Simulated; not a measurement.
# GeSi2NH3: results and run times by method

GeSi2NH3 has 7 atoms, and is taken here as neutral and with spin multiplicity 1. A run at the r²SCAN-D4/def2-SVP level (97 basis functions) took 6.6 s, on 1 thread of an Arm Neoverse N1.

Neighbour distances: Ge–Si 2.33 Å, Ge–N 1.80 Å, Si–N 1.71 to 1.80 Å, Si–H 1.48 to 1.50 Å. Single points, run with an electronic-structure code. Hardware for each run: 1 thread of an Arm Neoverse N1.

| Method | Basis | Energy (hartree) | HOMO–LUMO gap (eV) | Wall time | Notes |
| --- | --- | --- | --- | --- | --- |
| r²SCAN-D4 | def2-SVP (97 functions) | −2711.92184 | 2.18 | 6.6 s | no search from other starts |
| HF | STO-3G (44 functions) | −2678.37061 | – | 0.81 s |  |

No cost ratio is given, since the runs differ in settings.

The r²SCAN-D4/def2-SVP run was launched with `dft run input.yaml --threads 1 --pin off --max-ram 2610MiB --events-out events.jsonl --progress --plain --runs-dir runs`.

Each time is the wall time of a single run on a host shared with other jobs, which makes it rough. The times of the program are those of a development build of December 2026. Unless noted, its times include a search for a lower state from other starts. The results hold for the settings shown, and need not be converged.
